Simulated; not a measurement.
# How long does PBE0 take for C10H9NO2W?

C10H9NO2W has 23 atoms, and is taken here with a charge of +1 and with spin multiplicity 2. A run at the PBE0-D4/def2-SVP level (259 basis functions) took 51 s, on 4 threads of an Arm Neoverse V1. Every run below took under five minutes.

Neighbour distances include: W–N 2.07 Å, W–C 1.98 to 2.37 Å, C–O 1.17 to 1.18 Å, C–N 1.18 Å. Single points, computed with an electronic-structure code. Settings: def2-SVP (259 functions); unrestricted; no search from other starts; core potential. Each one ran with 4 threads of an Arm Neoverse V1.

| Method | Energy (hartree) | Wall time | Notes |
| --- | --- | --- | --- |
| PBE-D4 | −657.54298 | 25 s | started from an earlier run |
| r²SCAN-D4 | −657.87915 | 1.7 min | started from an earlier run |
| PBE0-D4 | −657.49319 | 51 s |  |

No ratio to PBE-D4 is drawn for r²SCAN-D4 or PBE0-D4, because of different settings or a start from an earlier run.

The PBE0-D4 run was launched with `dft run in.yaml --threads 4 --pin off --events-out ev --progress --plain --max-ram 6963MiB`.

Times are wall-clock times, each measured once on a host shared with other jobs, which makes it rough. The program was a development build of December 2026, and later builds may differ in speed. The results hold for the settings shown, and need not be converged.
